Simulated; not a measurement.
# The cost of calculations on C5H8O2

C5H8O2 (SMILES CC(=O)C=C(C)O) has 15 atoms, and is taken here as neutral and with spin multiplicity 3, which need not be its ground state. A run at the RPA@HF/cc-pVTZ level (322 basis functions) finished in 3.7 min, on 4 threads of an Intel Xeon at 2.5 GHz. Every run below took under five minutes.

Neighbour distances: C–O 1.22 to 1.35 Å, C–C 1.34 to 1.50 Å, O–H 0.96 Å, C–H 1.08 to 1.10 Å. Single points, computed with an electronic-structure code. Settings: cc-pVTZ (322 functions). Each run used 4 threads of an Intel Xeon at 2.5 GHz.
- MP2 (7 frozen orbitals; restricted open-shell): 2.1 min; energy −344.97410 hartree, correlation energy −1.25695 hartree
- RPA@HF (7 frozen orbitals; unrestricted): 3.7 min; energy −345.21302 hartree, correlation energy −1.47501 hartree

No ratio is drawn from the two times, since the runs differ in settings. ⟨S²⟩ of the unrestricted determinant reaches 2.17, against 2.00 for a pure spin state.

The RPA@HF run was launched with `dft run in.yaml --threads 4 --pin off --events-out ev --progress --plain --max-ram 11315MiB`.

Each time is the wall time of a single run on a host shared with other jobs, which makes it rough. The program was a development build of December 2026, and later builds may differ in speed. Unless noted, its times include a search for a lower state from other starts. Results belong to these settings; their convergence is not shown here.
